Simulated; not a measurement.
# Timings for PNH3SeF: r²SCAN, CCSD(T) and more

PNH3SeF (SMILES NP(F)[SeH]) has 7 atoms, and is taken here as neutral and with spin multiplicity 1. A run at the CCSD(T)/def2-TZVP level (165 basis functions) needed 65 s, on 2 threads of an Arm Neoverse V1. Every run below took under five minutes.

Neighbour distances include: P–Se 2.31 Å, P–F 1.64 Å, P–N 1.68 Å, Se–H 1.48 Å. Single points, computed with an electronic-structure code. Each run used 2 threads of an Arm Neoverse V1.
- PBE0 (def2-TZVPD, 204 functions; also forces): 6.9 s; energy −2898.88152 hartree, HOMO–LUMO gap 5.98 eV, dipole 1.76 D
- CCSD(T) (def2-TZVP, 165 functions; 16 frozen orbitals): 65 s; energy −2897.28744 hartree, correlation energy −0.93360 hartree

No ratio is drawn from the two times, since the runs differ in settings.

Another geometry was used too. Neighbour distances include: P–Se 2.26 Å, P–F 1.63 Å, P–N 1.70 Å, Se–H 1.45 Å. Single point, computed with an electronic-structure code. Settings: def2-SVP (93 functions); no search from other starts. r²SCAN-D4 took 2.0 s on 2 threads of an Arm Neoverse V1. Result: energy −2898.72223 hartree.

The CCSD(T)/def2-TZVP run was launched with `dft run input.yaml --threads 2 --pin off --max-ram 4350MiB --events-out events.jsonl --progress --plain --runs-dir runs`.

Times are wall-clock times, each measured once on a host shared with other jobs, which makes it rough. The times of the program are those of a development build of December 2026. Unless noted, its times include a search for a lower state from other starts. The results hold for the settings shown, and need not be converged.
